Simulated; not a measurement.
Al4P4H14: results and run times by method

Al4P4H14 has 22 atoms, and is taken here as neutral and with spin multiplicity 1. A run at the PBE0-D4/def2-TZVP level (380 basis functions) took 7.5 s, on one NVIDIA H100 GPU and 2 threads of an AMD EPYC 7R13 (Zen 3), building on an earlier run.

Neighbour distances: Al–P 2.40 to 2.50 Å, P–H 1.42 to 1.43 Å, Al–H 1.59 Å. Single points, run with an electronic-structure code. Settings: def2-TZVP (380 functions); no search from other starts; started from an earlier run. Each one ran with one NVIDIA H100 GPU and 2 threads of an AMD EPYC 7R13 (Zen 3).

Method     Energy (hartree)  HOMO–LUMO gap (eV)  Dipole (D)  Wall time  Notes
PBE-D4     −2342.56666       4.18                4.85        8.0 s      also forces
r²SCAN-D4  −2343.54407       4.60                5.05        11 s       also forces
PBE0-D4    −2342.79734       6.08                –           7.5 s

No ratio to PBE-D4 is drawn for r²SCAN-D4 or PBE0-D4, because of different settings or a start from an earlier run.

The PBE0-D4 run was launched with:
    dft run in.yaml --threads 2 --pin off --events-out ev --progress --plain --max-ram 32768MiB --backend cuda --devices 0, --max-vram 18GiB

Each time is the wall time of a single run on a shared host, where other jobs can slow it. Other jobs may have used the GPU too. The times of the program are those of a development build of December 2026. The results hold for the settings shown, and need not be converged.
